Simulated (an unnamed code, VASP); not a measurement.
# YN: results and run times by method

The system is a crystal of composition YN. A run at the HSE06 level (2 atoms, 6×6×6 k mesh) finished in 38 min in VASP, with 1 MPI rank on an Intel Xeon Platinum 8375C (Ice Lake).

Cell: 2 atoms, space group Pm-3m, edges of 2.981 Å, angles of 90°, 13.25 Å³ per atom. Single points, computed with VASP 6.6.1. Settings: a 6×6×6 k mesh; no spin polarisation.

| Method | Basis | Gap (eV) | Pressure (GPa) | Wall time | Hardware | Notes |
| --- | --- | --- | --- | --- | --- | --- |
| PBE | PAW (N, Y_sv), 600 eV | none | 1.9 | 9.6 s | 1 MPI rank, AMD EPYC 7R43 (Zen 3) |  |
| r²SCAN | PAW (N, Y_sv), 660 eV | none | −0.1 | 52 s | 1 MPI rank, AMD EPYC 7R43 (Zen 3) | also fields on a grid |
| HSE06 | PAW (N, Y_sv), 520 eV | none | −1.7 | 38 min | 1 MPI rank, Intel Xeon Platinum 8375C (Ice Lake) |  |

No ratio to PBE is drawn for r²SCAN or HSE06, since the runs differ in hardware or settings. The times of r²SCAN and HSE06 include a first step with PBE, which took 12 s and 7.5 s.

Starting cell: 2 atoms, space group Pm-3m, edges of 2.958 Å, angles of 90°, 12.94 Å³ per atom. Relaxation of cell and atoms, run with the unnamed code. Further output: fields on a grid. Settings: plane waves to 500 eV with PAW; an 8×8×8 k mesh; no spin polarisation; r²SCAN+rVV10. Result: relaxed volume 13.14 Å³/atom, no gap.

Each step of the HSE06 run was launched with `mpirun -np 1 vasp_std > vasp.out`.

Each time is the wall time of a single run on a host shared with other jobs, which makes it rough. The unnamed code was a development build of December 2026. Results belong to these settings; their convergence is not shown here.
